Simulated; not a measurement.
# How long does HSE06 take for NbAgO3?

The system is a crystal of composition NbAgO3. A run at the HSE06 level (10 atoms, 4×4×4 k mesh) took 2.0 min, on 4 threads of an Intel Xeon Platinum 8259CL (Cascade Lake). Every run below took under five minutes.

Cell: 10 atoms, space group P4/mbm, edges of 5.535, 5.535 and 3.967 Å, angles of 90°, 12.15 Å³ per atom. Single points with forces, stress and bands on a path, computed with an electronic-structure code. Settings: no spin polarisation. Each one ran with 4 threads of an Intel Xeon Platinum 8259CL (Cascade Lake).

| Method | Basis | k mesh | Gap (eV) | Pressure (GPa) | Largest force (eV/Å) | Wall time | Notes |
| --- | --- | --- | --- | --- | --- | --- | --- |
| PBE | PAW, 420 eV | 6×6×6 | 1.06 | 4.8 | 0.077 | 8.1 s |  |
| r²SCAN | PAW, 500 eV | 6×6×6 | 1.36 | 0.0 | 0.007 | 11 s |  |
| HSE06 | PAW, 420 eV | 4×4×4 | 2.35 | −1.9 | 0.170 | 2.0 min |  |
| PBE0 | PAW, 420 eV | 4×4×4 | 3.07 | −2.0 | 0.170 | 2.0 min | also fields on a grid |

No ratio to PBE is drawn for r²SCAN, HSE06 or PBE0, since the runs differ in settings.

Starting cell: 10 atoms, space group P4/mbm, edges of 5.585, 5.585 and 3.993 Å, angles of 90°, 12.45 Å³ per atom. Relaxations of cell and atoms, computed with an electronic-structure code. Settings: a 4×4×6 k mesh; no spin polarisation. Hardware for each run: 4 threads of an Intel Xeon Platinum 8259CL (Cascade Lake).

| Method | Basis | Relaxed volume (Å³/atom) | Gap (eV) | Wall time | Notes |
| --- | --- | --- | --- | --- | --- |
| PBEsol | PAW, 420 eV | 11.95 | 0.83 | 23 s | also fields on a grid |
| r²SCAN | PAW, 500 eV | 12.15 | 1.36 | 28 s |  |

No cost ratio is given, since the runs differ in settings.

The HSE06 run was launched with `dft run input.yaml --threads 4 --pin off --max-ram 7372MiB --backend cpu --events-out ev --progress --plain --runs-dir out`.

Each time is the wall time of a single run on a shared host, where other jobs can slow it. The program was a development build of December 2026, and later builds may differ in speed. Gaps are read on the k mesh, which can miss the band edges. The results hold for the settings shown, and need not be converged.
